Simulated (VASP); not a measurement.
# What PBE and r²SCAN cost for TmO

The system is a crystal of composition TmO. A run at the r²SCAN level (2 atoms, 12×12×12 k mesh) finished in 15 min in VASP, with 1 MPI rank on an Intel Xeon.

Cell: 2 atoms, space group F-43m, edges of 3.710 Å, angles of 60°, 18.06 Å³ per atom. Single points with populations, computed with VASP 6.6.1. Settings: spin-polarised. Each run used 1 MPI rank on an Intel Xeon.

| Method | Basis | k mesh | Gap (eV) | Pressure (GPa) | Net moment (μB) | Wall time | Notes |
| --- | --- | --- | --- | --- | --- | --- | --- |
| PBE | PAW (O, Tm), 600 eV | 6×6×6 | none | −0.2 | 1.08 | 58 s |  |
| r²SCAN | PAW (O, Tm), 800 eV | 12×12×12 | none | −2.6 | 1.07 | 15 min | also fields on a grid |

No cost ratio is given, since the runs differ in settings. The time of r²SCAN includes a first step with PBE, which took 3.5 min.

Each step of the r²SCAN run was launched with `mpirun -np 1 vasp_std > vasp.out`.

Times are wall-clock times, each measured once on a shared host, where other jobs can slow it. Some runs may not have reached the lowest state. Results belong to these settings; their convergence is not shown here.
